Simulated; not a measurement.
# The cost of calculations on C2H10O3Si2Zr

C2H10O3Si2Zr has 18 atoms, and is taken here with a charge of −1 and with spin multiplicity 2. A run at the PBE0-D4/def2-SVP level (187 basis functions) finished in 27 s, on 4 threads of an Arm Neoverse V1. Every run below took under a minute.

Neighbour distances include: Zr–Si 3.33 Å, Zr–O 1.96 Å, Zr–C 2.23 Å, Si–O 1.68 Å. Single points, computed with an electronic-structure code. Settings: def2-SVP (187 functions); unrestricted; no search from other starts; core potential. Each one ran with 4 threads of an Arm Neoverse V1.

| Method | Energy (hartree) | Wall time | Notes |
| --- | --- | --- | --- |
| LDA | −928.98376 | 4.1 s | started from an earlier run |
| PBE-D4 | −933.17082 | 17 s | started from an earlier run |
| PBE0-D4 | −933.21392 | 27 s |  |

No ratio to PBE-D4 is drawn for PBE0-D4, since the runs differ in settings. The highest filled level lies above zero in at least one run, where the extra charge is then held only by the finite basis.

The PBE0-D4 run was launched with `dft run in.yaml --threads 4 --pin off --events-out ev --progress --plain --max-ram 4787MiB`.

Each time is the wall time of a single run on a shared host, where other jobs can slow it. The times of the program are those of a development build of December 2026. The results hold for the settings shown, and need not be converged.
